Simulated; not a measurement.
# Timings for B47SiN48: PBEsol and HSE06

The system is a supercell of composition B47SiN48 with a charge of +1 per cell. A run at the HSE06 level (96 atoms, 1×1×1 shifted k mesh) finished in 10 s, on one NVIDIA GB200 GPU and 8 threads of an Arm Neoverse V2. Every run below took under a minute.

Cell: 96 atoms, edges of 7.623, 8.802 and 8.407 Å, angles of 90°, 5.88 Å³ per atom. Single point with forces, populations and analysis of states, computed with an electronic-structure code. Settings: plane waves to 420 eV with PAW; a 1×1×1 shifted k mesh; no spin polarisation; symmetry off. HSE06 took 10 s on one NVIDIA GB200 GPU and 8 threads of an Arm Neoverse V2. Result: gap 7.58 eV, largest force 0.255 eV/Å.

Starting cell: 96 atoms, edges of 7.623, 8.802 and 8.407 Å, angles of 90°, 5.88 Å³ per atom. Its atoms' positions may differ from those above. Relaxation of the atoms, run with an electronic-structure code. Further output: populations. Settings: plane waves to 420 eV with PAW; a 1×1×1 shifted k mesh; no spin polarisation; symmetry off. PBEsol took 3.9 s on one NVIDIA GB200 GPU and 8 threads of an Arm Neoverse V2. Result: gap 5.96 eV.

The HSE06 run was launched with `dft run in.yaml --threads 8 --pin off --max-ram 118750MiB --runs-dir r --events-out ev --progress --plain --backend cuda --devices 0, --max-vram 170GiB`.

Each time is the wall time of a single run on a host shared with other jobs, which makes it rough. Other jobs may have used the GPU too. The program was a development build of December 2026, and later builds may differ in speed. Gaps lie between the cell's highest filled and lowest empty level on the k mesh. The 1×1×1 mesh is coarse, and a denser one would cost more. The results hold for the settings shown, and need not be converged.
